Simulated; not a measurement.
# Timings for CH4KNO: HF and r²SCAN

CH4KNO (SMILES NC=[O+][KH-]) has 8 atoms, and is taken here as neutral and with spin multiplicity 1. A run at the r²SCAN-D4/def2-SVP level (86 basis functions) took 2.8 s, on 2 threads of an Intel Xeon at 2.5 GHz (Skylake/Cascade Lake).

Neighbour distances include: K–O 2.35 Å, C–O 1.21 Å, C–N 1.34 Å, K–H 1.81 Å. Single points, computed with an electronic-structure code. Each one ran with 2 threads of an Intel Xeon at 2.5 GHz (Skylake/Cascade Lake).
- r²SCAN-D4 (def2-SVP, 86 functions; no search from other starts): 2.8 s; energy −770.02009 hartree
- HF (STO-3G, 32 functions): 0.43 s; energy −760.26292 hartree

No ratio is drawn from the two times, since the runs differ in settings.

The r²SCAN-D4/def2-SVP run was launched with `dft run input.yaml --threads 2 --pin off --max-ram 4350MiB --events-out events.jsonl --progress --plain --runs-dir runs`.

Times are wall-clock times, each measured once on a host shared with other jobs, which makes it rough. The program was a development build of December 2026, and later builds may differ in speed. Unless noted, its times include a search for a lower state from other starts. The results hold for the settings shown, and need not be converged.
